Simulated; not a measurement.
# What PBE and CCSD(T) cost for AlNH2

AlNH2 has 4 atoms, and is taken here with a charge of +1 and with spin multiplicity 2. A run at the CCSD(T)/def2-TZVPP level (101 basis functions) finished in 9.5 s, on one NVIDIA H100 GPU and 2 threads of an AMD EPYC 7R13 (Zen 3). Every run below took under a minute.

Neighbour distances: Al–N 1.77 Å, Al–H 1.61 Å, N–H 1.01 Å. Single points, run with an electronic-structure code.

| Method | Basis | Energy (hartree) | Correlation energy (hartree) | Wall time | Hardware | Notes |
| --- | --- | --- | --- | --- | --- | --- |
| PBE | 6-31G (26 functions) | −297.72832 | – | 4.0 s | 1 thread, AMD EPYC 7R13 (Zen 3) | unrestricted |
| r²SCAN | 6-31G (26 functions) | −297.87482 | – | 4.3 s | 1 thread, AMD EPYC 7R13 (Zen 3) | unrestricted |
| HF | 6-31G (26 functions) | −297.13016 | – | 0.61 s | 1 thread, AMD EPYC 7R13 (Zen 3) | unrestricted |
| B3LYP | 6-31G (26 functions) | −297.95497 | – | 3.2 s | 1 thread, AMD EPYC 7R13 (Zen 3) | unrestricted |
| PBE0 | 6-31G (26 functions) | −297.75004 | – | 2.0 s | 1 thread, AMD EPYC 7R13 (Zen 3) | unrestricted |
| ωB97M-V | 6-31G (26 functions) | −297.89494 | – | 4.5 s | 1 thread, AMD EPYC 7R13 (Zen 3) | unrestricted |
| B2PLYP | 6-31G (26 functions) | −297.73673 | – | 2.1 s | 1 thread, AMD EPYC 7R13 (Zen 3) | 6 frozen orbitals; unrestricted |
| RPA@PBE | 6-31G (26 functions) | −297.33236 | −0.23311 | 7.0 s | 1 thread, AMD EPYC 7R13 (Zen 3) | 6 frozen orbitals; unrestricted |
| CCSD(T) | 6-31G (26 functions) | −297.26322 | −0.14144 | 2.6 s | 1 thread, AMD EPYC 7R13 (Zen 3) | 6 frozen orbitals; unrestricted |
| CCSD(T) | def2-TZVPP (101 functions) | −297.46740 | −0.25897 | 9.5 s | 1 × NVIDIA H100 + 2 threads, AMD EPYC 7R13 (Zen 3) | 6 frozen orbitals; unrestricted |
| CCSDT(Q) | 6-31G (26 functions) | −297.26457 | −0.14279 | 5.5 s | 1 thread, AMD EPYC 7R13 (Zen 3) | 6 frozen orbitals; unrestricted |
| CCSDTQ | 6-31G (26 functions) | −297.26445 | −0.14266 | 41 s | 1 × NVIDIA H100 + 2 threads, AMD EPYC 7R13 (Zen 3) | 6 frozen orbitals; unrestricted |
| full CI | 6-31G (26 functions) | −297.26454 | – | 28 s | 1 × NVIDIA H100 + 2 threads, AMD EPYC 7R13 (Zen 3) | 6 frozen orbitals; restricted open-shell |

No ratio to PBE/6-31G is drawn for the higher levels, because of different hardware or settings or searches for a lower state. Some correlated runs don't start from the lowest Hartree–Fock determinant. ⟨S²⟩ of the unrestricted determinant reaches 1.54, against 0.75 for a pure spin state. CCSDTQ/6-31G lies 1.23 millihartree below CCSD(T)/6-31G.

The CCSD(T)/def2-TZVPP run was launched with `dft run in.yaml --threads 2 --pin off --events-out ev --progress --plain --max-ram 16896MiB --backend cuda --devices 0, --max-vram 18GiB`.

Times are wall-clock times, each measured once on a shared host, where other jobs can slow it. Other jobs may have used the GPU too. The program was a development build of December 2026, and later builds may differ in speed. Unless noted, its times include a search for a lower state from other starts. The results hold for the settings shown, and need not be converged.
